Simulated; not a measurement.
# ZnI2: results and run times by method

ZnI2 has 3 atoms, and is taken here with a charge of −1 and with spin multiplicity 2. A run at the CCSD(T)/def2-SVPD level (104 basis functions) finished in 12 s, on 4 threads of an Arm Neoverse V2, building on an earlier run. Every run below took under a minute.

Neighbour distances: Zn–I 2.65 Å. Single points, computed with an electronic-structure code. Settings: unrestricted; no search from other starts; core potential; started from an earlier run. Each one ran with 4 threads of an Arm Neoverse V2.

| Method | Basis | Energy (hartree) | Correlation energy (hartree) | Wall time | Notes |
| --- | --- | --- | --- | --- | --- |
| PBE-D4 | def2-TZVPD (169 functions) | −2374.69473 | – | 2.5 s |  |
| B97M-V | def2-TZVPD (169 functions) | −2374.58934 | – | 9.5 s |  |
| r²SCAN-D4 | def2-TZVPD (169 functions) | −2375.20533 | – | 6.5 s |  |
| B3LYP-D4 | def2-TZVPD (169 functions) | −2375.23372 | – | 4.6 s |  |
| PBE0-D4 | def2-TZVPD (169 functions) | −2374.76662 | – | 4.3 s |  |
| r²SCAN0-D4 | def2-TZVPD (169 functions) | −2375.12069 | – | 8.5 s |  |
| MP2 | def2-TZVPD (169 functions) | −2372.70211 | −1.40107 | 3.1 s | 17 frozen orbitals |
| RPA@PBE | def2-TZVPD (169 functions) | −2372.98190 | −1.74431 | 6.0 s | 17 frozen orbitals |
| CCSD(T) | def2-SVPD (104 functions) | −2371.60248 | −0.55540 | 12 s | 17 frozen orbitals |

No ratio to PBE-D4/def2-TZVPD is drawn for the higher levels, because of different settings or a start from an earlier run. The highest filled level lies above zero in at least one run, where the extra charge is then held only by the finite basis.

The CCSD(T)/def2-SVPD run was launched with `dft run in.yaml --threads 4 --pin off --events-out ev --progress --plain --max-ram 3916MiB`.

Times are wall-clock times, each measured once on a shared host, where other jobs can slow it. The times of the program are those of a development build of December 2026. The results hold for the settings shown, and need not be converged.
